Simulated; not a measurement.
The cost of calculations on TiN4H10S

TiN4H10S has 16 atoms, and is taken here as neutral and with spin multiplicity 1. A run at the CCSD(T)/def2-TZVPP level finished in 7.1 min, on 8 threads of an Intel Xeon 6975P-C (Granite Rapids).

Neighbour distances include: Ti–S 3.07 Å, Ti–N 1.87 to 2.01 Å, Ti–H 2.34 Å, S–H 1.35 to 1.56 Å. The geometry comes from a search for a transition state. Single points, computed with an electronic-structure code. Settings: def2-TZVPP.

Method     Energy (hartree)  Dipole (D)  Wall time  Hardware                                              Notes
LDA        −1467.70066       3.83        2.8 s      8 threads, Intel Xeon Platinum 8259CL (Cascade Lake)  also forces
PBE-D4     −1472.29099       3.80        3.8 s      8 threads, Intel Xeon Platinum 8259CL (Cascade Lake)  also forces
B97M-V     −1472.57263       3.83        10 s       8 threads, Intel Xeon Platinum 8259CL (Cascade Lake)  also forces
r²SCAN-D4  −1472.76049       3.94        6.0 s      8 threads, Intel Xeon Platinum 8259CL (Cascade Lake)  also forces
B3LYP-D4   −1472.99304       3.86        7.5 s      8 threads, Intel Xeon Platinum 8259CL (Cascade Lake)  also forces
PBE0-D4    −1472.33117       3.90        7.3 s      8 threads, Intel Xeon Platinum 8259CL (Cascade Lake)  also forces
ωB97M-V    −1472.73025       3.89        14 s       8 threads, Intel Xeon Platinum 8259CL (Cascade Lake)  also forces
B2PLYP     −1472.45366       –           11 s       8 threads, Intel Xeon Platinum 8259CL (Cascade Lake)
MP2        −1471.28105       –           7.0 s      8 threads, Intel Xeon Platinum 8259CL (Cascade Lake)
CCSD(T)    −1471.39845       –           7.1 min    8 threads, Intel Xeon 6975P-C (Granite Rapids)

At the same numerical settings on the same kind of machine, r²SCAN-D4 took about 1.6 times as long as PBE-D4, and ωB97M-V about 3.8 times. No ratio to PBE-D4 is drawn for B2PLYP, MP2 or CCSD(T), since the runs differ in hardware or settings.

The CCSD(T) run was launched with:
    dft run input.yaml --threads 8 --pin off --max-ram 18432MiB --backend cpu --events-out ev --progress --plain --runs-dir out

Each time is the wall time of a single run on a shared host, where other jobs can slow it. The program was a development build of December 2026, and later builds may differ in speed. Unless noted, its times include a search for a lower state from other starts. The results hold for the settings shown, and need not be converged.
